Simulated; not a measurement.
# Timings for C2H10GeOSi: r²SCAN and PBE0

C2H10GeOSi (SMILES C[Si](C)(O)[GeH3]) has 15 atoms, and is taken here as neutral and with spin multiplicity 3, which need not be its ground state. A run at the PBE0/def2-SVPD level (205 basis functions) finished in 20 s, on 2 threads of an Intel Xeon 6975P-C (Granite Rapids).

Neighbour distances include: Ge–Si 2.41 Å, Si–O 1.68 Å, Si–C 1.88 to 1.89 Å, Ge–H 1.55 Å. Single point, run with an electronic-structure code. Settings: def2-SVPD (205 functions); unrestricted. PBE0 took 20 s on 2 threads of an Intel Xeon 6975P-C (Granite Rapids). Result: energy −2522.78437 hartree.

Another geometry was used too. Neighbour distances include: Ge–Si 2.36 Å, Si–O 1.63 Å, Si–C 1.90 to 1.91 Å, Ge–H 1.50 to 1.51 Å. Single point, computed with an electronic-structure code. Settings: def2-SVP (142 functions); unrestricted; no search from other starts. r²SCAN-D4 took 3.6 s on 2 threads of an Intel Xeon 6975P-C (Granite Rapids). Result: energy −2523.20269 hartree.

The PBE0/def2-SVPD run was launched with `dft run input.yaml --threads 2 --pin off --max-ram 5220MiB --events-out events.jsonl --progress --plain --runs-dir runs`.

Times are wall-clock times, each measured once on a shared host, where other jobs can slow it. The program was a development build of December 2026, and later builds may differ in speed. Unless noted, its times include a search for a lower state from other starts. Results belong to these settings; their convergence is not shown here.
